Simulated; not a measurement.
# What PBE and HSE06 cost for MgSi7O15

The system is a supercell of composition MgSi7O15 with a charge of −1 per cell. A run at the HSE06 level (23 atoms, 1×1×1 shifted k mesh) finished in 22 s, on 8 threads of an Arm Neoverse V2, building on an earlier run. Every run below took under a minute.

Cell: 23 atoms, edges of 8.726, 8.726 and 7.186 Å, angles of 65.7°, 65.7° and 48.6°, 15.93 Å³ per atom. Single points with forces, computed with an electronic-structure code. Settings: a 1×1×1 shifted k mesh; spin-polarised; total moment held. Each one ran with 8 threads of an Arm Neoverse V2.

| Method | Basis | Gap (eV) | Largest force (eV/Å) | Net moment (μB) | Wall time | Notes |
| --- | --- | --- | --- | --- | --- | --- |
| PBE | PAW (an earlier set), 550 eV | 1.78 | 0.013 | 1.00 | 3.8 s |  |
| r²SCAN | PAW (an earlier set), 500 eV | 2.59 | 0.469 | 1.00 | 6.3 s |  |
| HSE06 | PAW (an earlier set), 420 eV | 3.18 | 0.565 | 1.00 | 22 s | started from an earlier run; also populations, field gradients and analysis of states |

No ratio to PBE is drawn for r²SCAN or HSE06, since the runs differ in settings.

The HSE06 run was launched with `dft run input.yaml --threads 8 --pin off --max-ram 19783MiB --backend cpu --events-out ev --progress --plain --runs-dir out`.

Times are wall-clock times, each measured once on a host shared with other jobs, which makes it rough. The times of the program are those of a development build of December 2026. With spin, its times can include a search for a lower state. Gaps lie between the cell's highest filled and lowest empty level on the k mesh. The 1×1×1 mesh is coarse, and a denser one would cost more. Results belong to these settings; their convergence is not shown here.
